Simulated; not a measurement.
# CSZn2 at 3 levels of theory: results, times and hardware

CSZn2 (SMILES S=[C]1[Zn][Zn]1) has 4 atoms, and is taken here as neutral and with spin multiplicity 1. A run at the CCSD(T)/def2-TZVP level (164 basis functions) needed 42 s, on 2 threads of an Intel Xeon 6975P-C (Granite Rapids). Every run below took under a minute.

Neighbour distances: Zn–Zn 2.63 Å, Zn–C 2.28 Å, C–S 1.57 Å. Single points, run with an electronic-structure code. Hardware for each run: 2 threads of an Intel Xeon 6975P-C (Granite Rapids).
- PBE0 (def2-TZVPD, 185 functions; also forces): 4.5 s; energy −3994.35077 hartree, HOMO–LUMO gap 2.96 eV, dipole 0.32 D
- CCSD(T) (def2-TZVP, 164 functions; 16 frozen orbitals): 42 s; energy −3992.48782 hartree, correlation energy −1.56838 hartree

No cost ratio is given, since the runs differ in settings.

Another geometry was used too. Neighbour distances: Zn–Zn 2.56 Å, Zn–C 2.29 to 2.32 Å, C–S 1.57 Å. Single point, computed with an electronic-structure code. Settings: def2-SVP (94 functions); no search from other starts. r²SCAN-D4 took 0.96 s on 2 threads of an Intel Xeon 6975P-C (Granite Rapids). Result: energy −3994.25615 hartree.

The CCSD(T)/def2-TZVP run was launched with `dft run input.yaml --threads 2 --pin off --max-ram 4350MiB --events-out events.jsonl --progress --plain --runs-dir runs`.

Times are wall-clock times, each measured once on a shared host, where other jobs can slow it. The times of the program are those of a development build of December 2026. Unless noted, its times include a search for a lower state from other starts. Results belong to these settings; their convergence is not shown here.
